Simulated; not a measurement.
# How long does CCSD(T) take for CH10OSSi3?

CH10OSSi3 (SMILES CO[Si]([SiH3])([SiH3])S) has 16 atoms, and is taken here as neutral and with spin multiplicity 1. A run at the CCSD(T)/def2-SVP level (150 basis functions) finished in 66 s, on 2 threads of an Intel Xeon at 2.5 GHz (Skylake/Cascade Lake).

Neighbour distances include: Si–S 2.16 Å, Si–Si 2.34 to 2.35 Å, Si–O 1.67 Å, C–O 1.40 Å. Single points, run with an electronic-structure code. Each one ran with 2 threads of an Intel Xeon at 2.5 GHz (Skylake/Cascade Lake).
- MP2 (def2-TZVPP, 370 functions; 22 frozen orbitals): 50 s; energy −1383.99940 hartree, correlation energy −0.96560 hartree
- CCSD(T) (def2-SVP, 150 functions; 22 frozen orbitals): 66 s; energy −1383.31746 hartree, correlation energy −0.87262 hartree

No ratio is drawn from the two times, since the runs differ in settings.

Another geometry was used too. Neighbour distances include: Si–S 2.18 Å, Si–Si 2.34 Å, Si–O 1.63 Å, C–O 1.39 Å. Single point, run with an electronic-structure code. Settings: def2-SVP (150 functions); no search from other starts. r²SCAN-D4 took 7.8 s on 2 threads of an Intel Xeon at 2.5 GHz (Skylake/Cascade Lake). Result: energy −1385.39807 hartree, HOMO–LUMO gap 4.49 eV.

The CCSD(T)/def2-SVP run was launched with `dft run input.yaml --threads 2 --pin off --max-ram 5220MiB --events-out events.jsonl --progress --plain --runs-dir runs`.

Each time is the wall time of a single run on a shared host, where other jobs can slow it. The program was a development build of December 2026, and later builds may differ in speed. Unless noted, its times include a search for a lower state from other starts. Results belong to these settings; their convergence is not shown here.
